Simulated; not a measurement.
# AlSnSiNH2: results and run times by method

AlSnSiNH2 has 6 atoms, and is taken here as neutral and with spin multiplicity 1. A run at the r²SCAN-D4/def2-SVP level (86 basis functions) took 6.0 s, on 1 thread of an AMD EPYC (Zen 3). Every run below took under ten seconds.

Neighbour distances include: Sn–N 1.91 Å, Al–Si 2.40 Å, Si–N 1.77 Å, Al–N 2.02 Å. Single points, run with an electronic-structure code. Each run used 1 thread of an AMD EPYC (Zen 3).

| Method | Basis | Energy (hartree) | HOMO–LUMO gap (eV) | Wall time | Notes |
| --- | --- | --- | --- | --- | --- |
| r²SCAN-D4 | def2-SVP (86 functions) | −801.92046 | 0.71 | 6.0 s | no search from other starts; core potential |
| HF | STO-3G (52 functions) | −6542.70685 | – | 3.0 s |  |

No ratio is drawn from the two times, since the runs differ in settings.

The r²SCAN-D4/def2-SVP run was launched with `dft run input.yaml --threads 1 --pin off --max-ram 2610MiB --events-out events.jsonl --progress --plain --runs-dir runs`.

Times are wall-clock times, each measured once on a host shared with other jobs, which makes it rough. The times of the program are those of a development build of December 2026. Unless noted, its times include a search for a lower state from other starts. Results belong to these settings; their convergence is not shown here.
